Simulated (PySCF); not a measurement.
# How long does PBE0 take for C7H8FN?

C7H8FN (SMILES Cc1cc(N)cc(F)c1) has 17 atoms, and is taken here as neutral and with spin multiplicity 1. A TDDFT calculation at the PBE0/def2-SVPD level (247 basis functions) needed 55 s in PySCF, on 1 thread of an Arm Neoverse V2. Every run below took under a minute.

Neighbour distances include: C–F 1.35 Å, C–N 1.38 Å, C–C 1.38 to 1.50 Å, N–H 1.01 Å. TDDFT calculations with polarisability, run with PySCF 2.14.0 (with in-house routines). Settings: density fitting. Hardware for each run: 1 thread of an Arm Neoverse V2.

| Method | Basis | Lowest singlet excitation (eV) | HOMO–LUMO gap (eV) | Wall time | Notes |
| --- | --- | --- | --- | --- | --- |
| B97-2 | 3-21G (97 functions) | 5.12 | 5.91 | 8.9 s | 1 singlet and 5 triplets |
| PBE0 | def2-SVPD (247 functions) | 4.93 | 6.02 | 55 s | 6 singlets and 2 triplets |

No cost ratio is given, since the runs differ in settings.

Times are wall-clock times, each measured once on a host shared with other jobs, which makes it rough. The results hold for the settings shown, and need not be converged.
